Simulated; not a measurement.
# What r²SCAN and CCSD(T) cost for C3H7ClF2Si2

C3H7ClF2Si2 (SMILES F[Si]1(F)C[SiH2]CC1Cl) has 15 atoms, and is taken here as neutral and with spin multiplicity 1. A run at the CCSD(T)/def2-SVP level (159 basis functions) finished in 18 s, on 4 threads of an AMD EPYC 9R45 (Zen 5). Every run below took under a minute.

Neighbour distances include: C–Cl 1.80 Å, Si–F 1.61 Å, Si–C 1.86 to 1.91 Å, C–C 1.53 Å. Single points, run with an electronic-structure code. Each run used 4 threads of an AMD EPYC 9R45 (Zen 5).
- MP2 (def2-TZVPP, 379 functions; 20 frozen orbitals): 5.7 s; energy −1355.69191 hartree, correlation energy −1.43207 hartree
- CCSD(T) (def2-SVP, 159 functions; 20 frozen orbitals): 18 s; energy −1354.70185 hartree, correlation energy −1.20379 hartree

No ratio is drawn from the two times, since the runs differ in settings.

Another geometry was used too. Neighbour distances include: C–Cl 1.80 Å, Si–F 1.60 Å, Si–C 1.88 to 1.92 Å, C–C 1.52 Å. Single point, run with an electronic-structure code. Settings: def2-SVP (159 functions); no search from other starts. r²SCAN-D4 took 1.1 s on 4 threads of an AMD EPYC 9R45 (Zen 5). Result: energy −1356.75319 hartree.

The CCSD(T)/def2-SVP run was launched with `dft run input.yaml --threads 4 --pin off --max-ram 7830MiB --events-out events.jsonl --progress --plain --runs-dir runs`.

Each time is the wall time of a single run on a host shared with other jobs, which makes it rough. The times of the program are those of a development build of December 2026. Unless noted, its times include a search for a lower state from other starts. Results belong to these settings; their convergence is not shown here.
